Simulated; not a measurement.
# How long does CCSD(T) take for Si2H7OF?

Si2H7OF has 11 atoms, and is taken here as neutral and with spin multiplicity 1. A run at the CCSD(T)/def2-TZVPP level (244 basis functions) finished in 1.9 min, on 4 threads of an Intel Xeon at 2.5 GHz. Every run below took under five minutes.

Neighbour distances: Si–F 1.92 Å, Si–O 1.68 to 1.82 Å, Si–H 1.48 to 1.51 Å, O–H 1.08 Å. The geometry comes from a search for a transition state. Single points, computed with an electronic-structure code. Each run used 4 threads of an Intel Xeon at 2.5 GHz.

| Method | Basis | Energy (hartree) | Correlation energy (hartree) | HOMO–LUMO gap (eV) | Wall time | Notes |
| --- | --- | --- | --- | --- | --- | --- |
| BLYP-D4 | def2-TZVPP (244 functions) | −758.37678 | – | – | 2.9 s |  |
| PBE-D4 | def2-TZVPP (244 functions) | −757.91460 | – | – | 3.2 s |  |
| B97M-V | def2-TZVPP (244 functions) | −758.18680 | – | – | 10 s |  |
| r²SCAN-D4 | def2-TZVPP (244 functions) | −758.26780 | – | – | 6.0 s |  |
| HF | STO-3G (35 functions) | −747.10313 | – | – | 0.30 s |  |
| B3LYP-D4 | def2-TZVPP (244 functions) | −758.46435 | – | – | 4.3 s |  |
| PBE0-D4 | def2-TZVPP (244 functions) | −757.97582 | – | 7.56 | 4.9 s |  |
| ωB97M-V | def2-TZVPP (244 functions) | −758.29139 | – | – | 11 s |  |
| PBE-QIDH | def2-TZVPP (244 functions) | −757.78473 | – | – | 9.0 s | 12 frozen orbitals |
| MP2 | def2-QZVPP (464 functions) | −757.25374 | −0.84894 | – | 32 s | 12 frozen orbitals |
| RPA@PBE | def2-TZVPP (244 functions) | −757.62629 | −1.31586 | – | 7.5 s | 12 frozen orbitals |
| CCSD(T) | def2-TZVPP (244 functions) | −757.22874 | −0.85151 | – | 1.9 min | 12 frozen orbitals |

With matching settings and hardware, PBE-QIDH/def2-TZVPP took about 2.8 times as long as PBE-D4/def2-TZVPP, RPA@PBE/def2-TZVPP about 2.4 times and CCSD(T)/def2-TZVPP about 36 times. No ratio to PBE-D4/def2-TZVPP is drawn for MP2/def2-QZVPP, since the runs differ in settings.

The CCSD(T)/def2-TZVPP run was launched with `dft run in.yaml --threads 4 --pin off --events-out ev --progress --plain --max-ram 9574MiB`.

Times are wall-clock times, each measured once on a shared host, where other jobs can slow it. The program was a development build of December 2026, and later builds may differ in speed. Unless noted, its times include a search for a lower state from other starts. Results belong to these settings; their convergence is not shown here.
